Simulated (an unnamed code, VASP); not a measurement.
# Cd2P3Cl: PBEsol and r²SCAN

The system is a crystal of composition Cd2P3Cl. A relaxation of cell and atoms at the r²SCAN+rVV10 level (6 atoms, 6×6×6 k mesh) finished in 3.7 min in the unnamed code, on 2 threads of an Intel Xeon 6975P-C (Granite Rapids).

Starting cell: 6 atoms, space group R-3m, edges of 5.561 Å, angles of 56.4°, 18.59 Å³ per atom. Relaxation of cell and atoms, computed with the unnamed code. Further output: fields on a grid. Settings: plane waves to 500 eV with PAW; a 6×6×6 k mesh; no spin polarisation. r²SCAN+rVV10 took 3.7 min on 2 threads of an Intel Xeon 6975P-C (Granite Rapids). Result: relaxed volume 21.37 Å³/atom, no gap.

The cell is the same as at the start above. Single point with forces, stress and fields on a grid, computed with VASP 6.6.1. Settings: plane waves to 500 eV with PAW (Cd, Cl, P); a 4×4×4 k mesh; no spin polarisation; PBEsol. Result: no gap, pressure 0.3 GPa.

The r²SCAN+rVV10 run was launched with `dft run input.yaml --threads 2 --pin off --max-ram 2211MiB --backend cpu --events-out ev --progress --plain --runs-dir out`.

Each time is the wall time of a single run on a shared host, where other jobs can slow it. The times of the unnamed code are those of a development build of December 2026. The results hold for the settings shown, and need not be converged.
